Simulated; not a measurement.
# The cost of calculations on HTeSO

HTeSO has 4 atoms, and is taken here with a charge of −1 and with spin multiplicity 1. A run at the CCSD(T)/def2-TZVPPD level (167 basis functions) finished in 77 s, on 2 threads of an Arm Neoverse V1. Every run below took under five minutes.

Neighbour distances: Te–S 2.48 Å, Te–O 1.85 Å, S–H 1.35 Å. Single points, run with an electronic-structure code. Settings: def2-TZVPPD (167 functions); core potential. Each run used 2 threads of an Arm Neoverse V1.
- PBE-D4: 2.6 s; energy −741.89663 hartree
- r²SCAN-D4: 5.5 s; energy −742.17950 hartree
- B3LYP-D4: 4.3 s; energy −742.25159 hartree
- PBE0-D4: 5.5 s; energy −741.92851 hartree, HOMO–LUMO gap 3.01 eV
- ωB97M-V: 12 s; energy −742.06091 hartree
- CCSD(T) (10 frozen orbitals): 77 s; energy −740.95633 hartree, correlation energy −0.92969 hartree

At the same numerical settings on the same kind of machine, r²SCAN-D4 took about 2.2 times as long as PBE-D4, ωB97M-V about 4.5 times and CCSD(T) about 30 times.

The CCSD(T) run was launched with `dft run in.yaml --threads 2 --pin off --events-out ev --progress --plain --max-ram 4352MiB`.

Each time is the wall time of a single run on a host shared with other jobs, which makes it rough. The times of the program are those of a development build of December 2026. Unless noted, its times include a search for a lower state from other starts. Results belong to these settings; their convergence is not shown here.
